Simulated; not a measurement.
What MP2 and CCSD(T) cost for InPH6O3

InPH6O3 (SMILES O[PH+](O)[O][InH3-]) has 11 atoms, and is taken here as neutral and with spin multiplicity 1. A run at the CCSD(T)/def2-SVP level (116 basis functions) finished in 22 s, on 2 threads of an Arm Neoverse V1. Every run below took under a minute.

Neighbour distances include: In–O 2.29 Å, P–O 1.51 to 1.60 Å, In–H 1.72 to 1.80 Å, P–H 1.40 Å. Single points, computed with an electronic-structure code. Settings: core potential. Hardware for each run: 2 threads of an Arm Neoverse V1.

Method   Basis                       Energy (hartree)  Correlation energy (hartree)  Wall time  Notes
MP2      def2-TZVPP (269 functions)  −759.41917        −1.18737                      9.6 s      12 frozen orbitals
CCSD(T)  def2-SVP (116 functions)    −758.63050        −0.84833                      22 s       12 frozen orbitals

No cost ratio is given, since the runs differ in settings.

The CCSD(T)/def2-SVP run was launched with:
    dft run input.yaml --threads 2 --pin off --max-ram 5220MiB --events-out events.jsonl --progress --plain --runs-dir runs

Each time is the wall time of a single run on a shared host, where other jobs can slow it. The times of the program are those of a development build of December 2026. Unless noted, its times include a search for a lower state from other starts. Results belong to these settings; their convergence is not shown here.
